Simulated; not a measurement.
# How long does HSE06 take for Cd16ZnSi16P32?

The system is a supercell of composition Cd16ZnSi16P32 with a charge of +1 per cell. A run at the HSE06 level (65 atoms, 1×1×1 shifted k mesh) needed 40 s, on one NVIDIA GB200 GPU and 8 threads of an Arm Neoverse V2. Every run below took under a minute.

Cell: 65 atoms, edges of 11.289, 11.289 and 10.501 Å, angles of 90°, 20.59 Å³ per atom. Single point with forces, populations and analysis of states, computed with an electronic-structure code. Settings: plane waves to 420 eV with PAW; a 1×1×1 shifted k mesh; spin-polarised; symmetry off. HSE06 took 40 s on one NVIDIA GB200 GPU and 8 threads of an Arm Neoverse V2. Result: largest force 0.273 eV/Å.

At one k point in this cell, the results of HSE06 may be off.

Starting cell: 65 atoms, edges of 11.289, 11.289 and 10.501 Å, angles of 90°, 20.59 Å³ per atom. Its atoms' positions may differ from those above. Relaxation of the atoms, run with an electronic-structure code. Further output: populations. Settings: plane waves to 420 eV with PAW; a 1×1×1 shifted k mesh; spin-polarised; symmetry off. PBEsol took 6.5 s on one NVIDIA GB200 GPU and 8 threads of an Arm Neoverse V2. Result: gap 0.12 eV, net moment 1.00 μB.

The HSE06 run was launched with `dft run in.yaml --threads 8 --pin off --max-ram 118750MiB --runs-dir r --events-out ev --progress --plain --backend cuda --devices 0, --max-vram 170GiB`.

Times are wall-clock times, each measured once on a shared host, where other jobs can slow it. Other jobs may have used the GPU too. The times of the program are those of a development build of December 2026. With spin, its times can include a search for a lower state. Gaps lie between the cell's highest filled and lowest empty level on the k mesh. Results belong to these settings; their convergence is not shown here.
